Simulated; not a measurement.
# How long does r²SCAN take for SnAsPH5?

SnAsPH5 (SMILES [PH3][SnH]=[AsH]) has 8 atoms, and is taken here as neutral and with spin multiplicity 2. A run at the r²SCAN-D4/def2-SVP level (101 basis functions) finished in 3.9 s, on 2 threads of an Arm Neoverse V2. Every run below took under ten seconds.

Neighbour distances include: Sn–As 2.64 Å, Sn–P 2.59 Å, Sn–H 1.82 Å, As–H 1.52 Å. Single points, computed with an electronic-structure code. Settings: unrestricted. Each one ran with 2 threads of an Arm Neoverse V2.
- r²SCAN-D4 (def2-SVP, 101 functions; no search from other starts; core potential): 3.9 s; energy −2794.15777 hartree
- HF (STO-3G, 59 functions): 1.1 s; energy −8512.35314 hartree

No cost ratio is given, since the runs differ in settings.

The r²SCAN-D4/def2-SVP run was launched with `dft run input.yaml --threads 2 --pin off --max-ram 4350MiB --events-out events.jsonl --progress --plain --runs-dir runs`.

Times are wall-clock times, each measured once on a host shared with other jobs, which makes it rough. The times of the program are those of a development build of December 2026. Unless noted, its times include a search for a lower state from other starts. Results belong to these settings; their convergence is not shown here.
